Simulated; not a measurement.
# What HF and r²SCAN cost for C2H6Sn2

C2H6Sn2 (SMILES [CH3][Sn]1=[SnH][CH2]1) has 10 atoms, and is taken here as neutral and with spin multiplicity 1. A run at the r²SCAN-D4/def2-SVP level (110 basis functions) took 1.8 s, on 2 threads of an Intel Xeon at 2.7 GHz. Every run below took under ten seconds.

Neighbour distances: Sn–Sn 3.33 Å, Sn–C 2.22 to 2.26 Å, Sn–H 1.93 Å, C–H 1.09 Å. Single points, computed with an electronic-structure code. Each run used 2 threads of an Intel Xeon at 2.7 GHz.

| Method | Basis | Energy (hartree) | Wall time | Notes |
| --- | --- | --- | --- | --- |
| r²SCAN-D4 | def2-SVP (110 functions) | −508.42023 | 1.8 s | no search from other starts; core potential |
| HF | STO-3G (70 functions) | −12004.80830 | 1.4 s |  |

No ratio is drawn from the two times, since the runs differ in settings.

The r²SCAN-D4/def2-SVP run was launched with `dft run input.yaml --threads 2 --pin off --max-ram 4350MiB --events-out events.jsonl --progress --plain --runs-dir runs`.

Times are wall-clock times, each measured once on a shared host, where other jobs can slow it. The times of the program are those of a development build of December 2026. Unless noted, its times include a search for a lower state from other starts. The results hold for the settings shown, and need not be converged.
